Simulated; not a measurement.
# CH5OSi: results and run times by method

CH5OSi has 8 atoms, and is taken here with a charge of +1 and with spin multiplicity 1. A run at the CCSD(T)/def2-TZVPP level (174 basis functions) needed 15 s, on 2 threads of an Intel Xeon Platinum 8488C (Sapphire Rapids). Every run below took under a minute.

Neighbour distances include: Si–C 1.72 Å, C–O 1.47 Å, Si–H 1.47 Å, O–H 0.97 Å. Single points, run with an electronic-structure code. Settings: def2-TZVPP (174 functions). Hardware for each run: 2 threads of an Intel Xeon Platinum 8488C (Sapphire Rapids).

| Method | Energy (hartree) | Correlation energy (hartree) | HOMO–LUMO gap (eV) | Wall time | Notes |
| --- | --- | --- | --- | --- | --- |
| PBE-D4 | −405.22433 | – | – | 1.1 s |  |
| r²SCAN-D4 | −405.41526 | – | – | 1.7 s |  |
| B3LYP-D4 | −405.53952 | – | – | 1.4 s |  |
| PBE0-D4 | −405.25592 | – | 5.78 | 1.4 s |  |
| ωB97M-V | −405.43596 | – | – | 3.7 s |  |
| CCSD(T) | −404.84418 | −0.56954 | – | 15 s | 7 frozen orbitals |

With matching settings and hardware, r²SCAN-D4 took about 1.6 times as long as PBE-D4, ωB97M-V about 3.5 times and CCSD(T) about 14 times.

The CCSD(T) run was launched with `dft run in.yaml --threads 2 --pin off --events-out ev --progress --plain --max-ram 4352MiB`.

Each time is the wall time of a single run on a host shared with other jobs, which makes it rough. The program was a development build of December 2026, and later builds may differ in speed. Unless noted, its times include a search for a lower state from other starts. The results hold for the settings shown, and need not be converged.
